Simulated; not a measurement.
The cost of calculations on CH3AlBrGa

CH3AlBrGa has 7 atoms, and is taken here as neutral and with spin multiplicity 3, which need not be its ground state. A run at the r²SCAN-D4/def2-SVP level (111 basis functions) needed 3.9 s, on 2 threads of an Intel Xeon at 2.7 GHz. Every run below took under a minute.

Neighbour distances include: Ga–Br 2.67 Å, Al–Br 2.43 Å, Ga–Al 2.86 Å, Al–C 1.91 Å. Single points, computed with an electronic-structure code. Settings: unrestricted. Hardware for each run: 2 threads of an Intel Xeon at 2.7 GHz.

Method     Basis                     Energy (hartree)  Wall time  Notes
r²SCAN-D4  def2-SVP (111 functions)  −4780.56376       3.9 s      no search from other starts
HF         STO-3G (53 functions)     −4723.72268       17 s

No ratio is drawn from the two times, since the runs differ in settings. ⟨S²⟩ of the unrestricted determinant reaches 3.05, against 2.00 for a pure spin state.

The r²SCAN-D4/def2-SVP run was launched with:
    dft run input.yaml --threads 2 --pin off --max-ram 4350MiB --events-out events.jsonl --progress --plain --runs-dir runs

Each time is the wall time of a single run on a shared host, where other jobs can slow it. The program was a development build of December 2026, and later builds may differ in speed. Unless noted, its times include a search for a lower state from other starts. The results hold for the settings shown, and need not be converged.
